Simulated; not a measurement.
# C5H6AlF3: results and run times by method

C5H6AlF3 (SMILES [CH][C][CH2][AlH-]1[CH2]C(F)(F)[F+]1) has 15 atoms, and is taken here as neutral and with spin multiplicity 1. A run at the CCSD(T)/def2-SVP level (160 basis functions) finished in 1.9 min, on 2 threads of an Arm Neoverse V1. Every run below took under five minutes.

Neighbour distances include: Al–F 2.05 Å, Al–C 1.98 to 2.01 Å, C–F 1.31 to 1.48 Å, C–C 1.21 to 1.48 Å. Single points, computed with an electronic-structure code. Each one ran with 2 threads of an Arm Neoverse V1.

| Method | Basis | Energy (hartree) | Correlation energy (hartree) | Wall time | Notes |
| --- | --- | --- | --- | --- | --- |
| MP2 | def2-TZVPP (374 functions) | −734.85832 | −1.62519 | 25 s | 13 frozen orbitals |
| CCSD(T) | def2-SVP (160 functions) | −733.92697 | −1.36682 | 1.9 min | 13 frozen orbitals |

No cost ratio is given, since the runs differ in settings.

Another geometry was used too. Neighbour distances include: Al–F 2.06 Å, Al–C 1.99 to 2.05 Å, C–F 1.33 to 1.43 Å, C–C 1.20 to 1.48 Å. Single point, run with an electronic-structure code. Settings: def2-SVP (160 functions); no search from other starts. r²SCAN-D4 took 4.5 s on 2 threads of an Arm Neoverse V1. Result: energy −735.32362 hartree, HOMO–LUMO gap 5.21 eV.

The CCSD(T)/def2-SVP run was launched with `dft run input.yaml --threads 2 --pin off --max-ram 5220MiB --events-out events.jsonl --progress --plain --runs-dir runs`.

Each time is the wall time of a single run on a shared host, where other jobs can slow it. The times of the program are those of a development build of December 2026. Unless noted, its times include a search for a lower state from other starts. Results belong to these settings; their convergence is not shown here.
